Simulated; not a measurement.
What BLYP and CCSD(T) cost for TiHOCl2F

TiHOCl2F (SMILES [OH][Ti]([F])([Cl])[Cl]) has 6 atoms, and is taken here as neutral and with spin multiplicity 1. A run at the CCSD(T)/def2-TZVPP level (224 basis functions) needed 45 s, on 4 threads of an Intel Xeon 6975P-C (Granite Rapids). Every run below took under a minute.

Neighbour distances: Ti–Cl 2.19 Å, Ti–F 1.74 Å, Ti–O 1.75 Å, O–H 0.96 Å. Single points, computed with an electronic-structure code. Each run used 4 threads of an Intel Xeon 6975P-C (Granite Rapids).

Method     Basis                       Energy (hartree)  Correlation energy (hartree)  HOMO–LUMO gap (eV)  Dipole (D)  Wall time  Notes
BLYP-D4    def2-TZVPP (224 functions)  −1945.96296       –                             3.97                –           1.6 s
revPBE-D4  def2-TZVPP (224 functions)  −1945.62396       –                             4.05                –           1.4 s
B97M-V     def2-TZVPP (224 functions)  −1945.41929       –                             4.51                –           4.7 s
r²SCAN-D4  def2-TZVPP (224 functions)  −1945.77496       –                             4.42                2.65        3.1 s      also forces
BHLYP-D4   def2-TZVPP (224 functions)  −1945.80590       –                             8.62                –           2.1 s
HSE06-D4   def2-TZVPP (224 functions)  −1945.21354       –                             5.52                –           2.4 s
PBE0-D4    def2-TZVPP (224 functions)  −1945.24437       –                             6.30                –           2.5 s
PBE-QIDH   def2-TZVPP (224 functions)  −1944.93519       –                             –                   –           3.5 s      17 frozen orbitals
MP2        def2-QZVPP (377 functions)  −1944.12252       −1.42058                      –                   –           9.5 s      17 frozen orbitals
RPA@PBE    def2-TZVPP (224 functions)  −1944.54983       −2.02002                      –                   –           3.6 s      17 frozen orbitals
CCSD(T)    def2-TZVPP (224 functions)  −1944.04151       −1.38848                      –                   –           45 s       17 frozen orbitals

With matching settings and hardware, PBE-QIDH/def2-TZVPP took about 2.2 times as long as BLYP-D4/def2-TZVPP, RPA@PBE/def2-TZVPP about 2.3 times and CCSD(T)/def2-TZVPP about 29 times. No ratio to BLYP-D4/def2-TZVPP is drawn for r²SCAN-D4/def2-TZVPP or MP2/def2-QZVPP, since the runs differ in settings.

The CCSD(T)/def2-TZVPP run was launched with:
    dft run in.yaml --threads 4 --pin off --events-out ev --progress --plain --max-ram 10444MiB

Times are wall-clock times, each measured once on a host shared with other jobs, which makes it rough. The program was a development build of December 2026, and later builds may differ in speed. Unless noted, its times include a search for a lower state from other starts. The results hold for the settings shown, and need not be converged.
